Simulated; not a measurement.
What HF and r²SCAN cost for BSiN2H5

BSiN2H5 (SMILES B=N.N=[SiH2]) has 9 atoms, and is taken here as neutral and with spin multiplicity 1. A run at the r²SCAN-D4/def2-SVP level (85 basis functions) took 0.97 s, on 2 threads of an AMD EPYC 7B13 (Zen 3). Every run below took under ten seconds.

Neighbour distances include: Si–N 1.61 Å, B–N 1.24 Å, Si–H 1.45 to 1.46 Å, N–H 1.00 to 1.01 Å. No bond of normal length joins BNH2 and SiNH3, which come within 2.10 Å. Single points, run with an electronic-structure code. Each run used 2 threads of an AMD EPYC 7B13 (Zen 3).

Method     Basis                    Energy (hartree)  Wall time  Notes
r²SCAN-D4  def2-SVP (85 functions)  −426.49815        0.97 s     no search from other starts
HF         STO-3G (29 functions)    −420.23583        0.12 s

No cost ratio is given, since the runs differ in settings.

The r²SCAN-D4/def2-SVP run was launched with:
    dft run input.yaml --threads 2 --pin off --max-ram 4350MiB --events-out events.jsonl --progress --plain --runs-dir runs

Times are wall-clock times, each measured once on a shared host, where other jobs can slow it. The program was a development build of December 2026, and later builds may differ in speed. Unless noted, its times include a search for a lower state from other starts. The results hold for the settings shown, and need not be converged.
